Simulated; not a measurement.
What PBE and CCSD(T) cost for Al4Si

Al4Si has 5 atoms, and is taken here as neutral and with spin multiplicity 1. A run at the CCSD(T)/def2-TZVPP level (210 basis functions) took 27 s, on 4 threads of an Arm Neoverse V1, building on an earlier run. Every run below took under a minute.

Neighbour distances: Al–Si 2.30 to 2.48 Å, Al–Al 2.75 Å. Single points, computed with an electronic-structure code. Settings: no search from other starts; started from an earlier run. Each one ran with 4 threads of an Arm Neoverse V1.

Method     Basis                       Energy (hartree)  Correlation energy (hartree)  HOMO–LUMO gap (eV)  Dipole (D)  Wall time  Notes
BLYP-D4    def2-TZVP (185 functions)   −1259.21282       –                             0.72                –           1.8 s
PBE-D4     def2-TZVP (185 functions)   −1258.49494       –                             0.73                2.66        2.0 s      also forces
r²SCAN-D4  def2-TZVP (185 functions)   −1259.00662       –                             0.83                –           4.2 s
B3LYP-D4   def2-TZVP (185 functions)   −1259.27029       –                             1.58                –           2.6 s
PBE0-D4    def2-TZVP (185 functions)   −1258.58802       –                             1.81                –           3.6 s
CCSD(T)    def2-TZVPP (210 functions)  −1256.95219       −0.42905                      –                   –           27 s       25 frozen orbitals

No ratio to PBE-D4/def2-TZVP is drawn for the higher levels, since the runs differ in settings.

The CCSD(T)/def2-TZVPP run was launched with:
    dft run in.yaml --threads 4 --pin off --events-out ev --progress --plain --max-ram 4787MiB

Times are wall-clock times, each measured once on a shared host, where other jobs can slow it. The times of the program are those of a development build of December 2026. The results hold for the settings shown, and need not be converged.
